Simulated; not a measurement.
# C2H7InO2: results and run times by method

C2H7InO2 (SMILES C[O][InH][O]C) has 12 atoms, and is taken here as neutral and with spin multiplicity 1. A run at the CCSD(T)/def2-TZVPP level (272 basis functions) needed 6.9 min, on 4 threads of an Arm Neoverse V1. Every run below took under ten minutes.

Neighbour distances: In–O 1.97 to 1.98 Å, C–O 1.40 to 1.41 Å, In–H 1.69 Å, C–H 1.10 Å. Single points, computed with an electronic-structure code. Settings: core potential. Each one ran with 4 threads of an Arm Neoverse V1.

| Method | Basis | Energy (hartree) | Correlation energy (hartree) | HOMO–LUMO gap (eV) | Dipole (D) | Wall time | Notes |
| --- | --- | --- | --- | --- | --- | --- | --- |
| BLYP-D4 | def2-TZVPP (272 functions) | −420.99661 | – | 3.87 | – | 2.8 s |  |
| revPBE-D4 | def2-TZVPP (272 functions) | −421.09057 | – | 3.98 | – | 2.5 s |  |
| B97M-V | def2-TZVPP (272 functions) | −421.04973 | – | 4.39 | – | 11 s |  |
| r²SCAN-D4 | def2-TZVPP (272 functions) | −421.04030 | – | 4.50 | 1.72 | 6.0 s | also forces |
| HSE06-D4 | def2-TZVPP (272 functions) | −420.82084 | – | 5.42 | – | 3.7 s |  |
| PBE0-D4 | def2-TZVPP (272 functions) | −420.83440 | – | 6.18 | – | 3.5 s |  |
| r²SCANh-D4 | def2-TZVPP (272 functions) | −421.01229 | – | 5.37 | – | 5.5 s |  |
| B2PLYP | def2-TZVPP (272 functions) | −420.70471 | – | – | – | 7.5 s | 8 frozen orbitals |
| MP2 | def2-QZVPP (520 functions) | −420.21203 | −1.37063 | – | – | 32 s | 8 frozen orbitals |
| RPA@PBE | def2-TZVPP (272 functions) | −420.49963 | −1.74986 | – | – | 11 s | 8 frozen orbitals |
| CCSD(T) | def2-TZVPP (272 functions) | −420.01385 | −1.18585 | – | – | 6.9 min | 8 frozen orbitals |

On like hardware and at like settings, B2PLYP/def2-TZVPP took about 2.7 times as long as BLYP-D4/def2-TZVPP, RPA@PBE/def2-TZVPP about 3.7 times and CCSD(T)/def2-TZVPP about 150 times. No ratio to BLYP-D4/def2-TZVPP is drawn for r²SCAN-D4/def2-TZVPP or MP2/def2-QZVPP, since the runs differ in settings.

The CCSD(T)/def2-TZVPP run was launched with `dft run in.yaml --threads 4 --pin off --events-out ev --progress --plain --max-ram 10444MiB`.

Times are wall-clock times, each measured once on a shared host, where other jobs can slow it. The program was a development build of December 2026, and later builds may differ in speed. Unless noted, its times include a search for a lower state from other starts. The results hold for the settings shown, and need not be converged.
